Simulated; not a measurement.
# How long does CCSD(T) take for CH2OSbSi?

CH2OSbSi (SMILES [CH2]1[Si]2[O][Sb]12) has 6 atoms, and is taken here as neutral and with spin multiplicity 2. A run at the CCSD(T)/def2-SVP level (82 basis functions) finished in 37 s, on 1 thread of an Arm Neoverse V2. Every run below took under a minute.

Neighbour distances include: Si–Sb 2.93 Å, Sb–O 2.05 Å, C–Sb 2.18 Å, Si–O 1.68 Å. Single points, run with an electronic-structure code. Settings: unrestricted; core potential. Each run used 1 thread of an Arm Neoverse V2.

| Method | Basis | Energy (hartree) | Correlation energy (hartree) | Dipole (D) | Wall time | Notes |
| --- | --- | --- | --- | --- | --- | --- |
| PBE0 | def2-TZVPD (194 functions) | −644.08476 | – | 2.72 | 37 s | also forces |
| MP2 | def2-TZVPP (182 functions) | −642.96382 | −0.82024 | – | 31 s | 11 frozen orbitals |
| CCSD(T) | def2-SVP (82 functions) | −642.43049 | −0.54728 | – | 37 s | 11 frozen orbitals |

No ratio to PBE0/def2-TZVPD is drawn for MP2/def2-TZVPP or CCSD(T)/def2-SVP, since the runs differ in settings. ⟨S²⟩ of the unrestricted determinant reaches 0.93, against 0.75 for a pure spin state.

Another geometry was used too. Neighbour distances include: Si–Sb 2.94 Å, Sb–O 2.06 Å, C–Sb 2.20 Å, Si–O 1.63 Å. Single point, run with an electronic-structure code. Settings: def2-SVP (82 functions); unrestricted; no search from other starts; core potential. r²SCAN-D4 took 6.3 s on 1 thread of an Arm Neoverse V2. Result: energy −644.07736 hartree.

The CCSD(T)/def2-SVP run was launched with `dft run input.yaml --threads 1 --pin off --max-ram 2610MiB --events-out events.jsonl --progress --plain --runs-dir runs`.

Each time is the wall time of a single run on a host shared with other jobs, which makes it rough. The times of the program are those of a development build of December 2026. Unless noted, its times include a search for a lower state from other starts. Results belong to these settings; their convergence is not shown here.
